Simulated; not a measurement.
# Cd3ZnS4: results and run times by method

The system is a crystal of composition Cd3ZnS4. A run at the r²SCAN level (8 atoms, 8×8×8 k mesh) finished in 2.1 min, on 1 thread of an Intel Xeon Platinum 8488C (Sapphire Rapids), building on an earlier run. Every run below took under five minutes.

Cell: 8 atoms, space group I-42m, edges of 7.099 Å, angles of 131.7°, 131.7° and 70.6°, 24.40 Å³ per atom. Single points, computed with an electronic-structure code. Settings: no spin polarisation.

| Method | Basis | k mesh | Gap (eV) | Pressure (GPa) | Largest force (eV/Å) | Wall time | Hardware | Notes |
| --- | --- | --- | --- | --- | --- | --- | --- | --- |
| PBE | PAW, 420 eV | 4×4×4 | 1.20 | 0.0 | 0.010 | 3.1 s | 4 threads, Intel Xeon Platinum 8259CL (Cascade Lake) | also forces and stress |
| r²SCAN | PAW, 500 eV | 8×8×8 | 1.66 | – | – | 2.1 min | 1 thread, Intel Xeon Platinum 8488C (Sapphire Rapids) | started from an earlier run; also bands on a path |

No ratio is drawn from the two times, since the runs differ in hardware and settings.

The r²SCAN run was launched with `dft run input.yaml --threads 1 --pin off --max-ram 2560MiB --backend cpu --events-out ev --progress --plain --runs-dir out`.

Times are wall-clock times, each measured once on a shared host, where other jobs can slow it. The program was a development build of December 2026, and later builds may differ in speed. Gaps are read on the k mesh, which can miss the band edges. The results hold for the settings shown, and need not be converged.
